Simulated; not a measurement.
# GeH3Se: results and run times by method

GeH3Se has 5 atoms, and is taken here as neutral and with spin multiplicity 2. A geometry optimisation at the PBE0/def2-TZVP level (114 basis functions) took 86 s, on 1 thread of an Intel Xeon Platinum 8375C (Ice Lake).

Neighbour distances at the start: Ge–Se 2.29 Å, Ge–H 1.50 Å. Geometry optimisation, run with an electronic-structure code. Settings: def2-TZVP (114 functions); unrestricted. PBE0 took 86 s on 1 thread of an Intel Xeon Platinum 8375C (Ice Lake). Result: energy −4479.79453 hartree, dipole 1.18 D.

Neighbour distances at the start: Ge–Se 2.36 Å, Ge–H 1.47 to 1.54 Å. Geometry optimisation, computed with an electronic-structure code. Settings: def2-mTZVP (81 functions); unrestricted. BLYP took 20 s on 2 threads of an Arm Neoverse V1. Result: energy −4480.42138 hartree, dipole 1.22 D.

The PBE0/def2-TZVP run was launched with `dft run in.yaml --threads 1 --pin off --events-out ev --progress --plain --max-ram 2176MiB`.

Each time is the wall time of a single run on a host shared with other jobs, which makes it rough. The program was a development build of December 2026, and later builds may differ in speed. Unless noted, its times include a search for a lower state from other starts. Results belong to these settings; their convergence is not shown here.
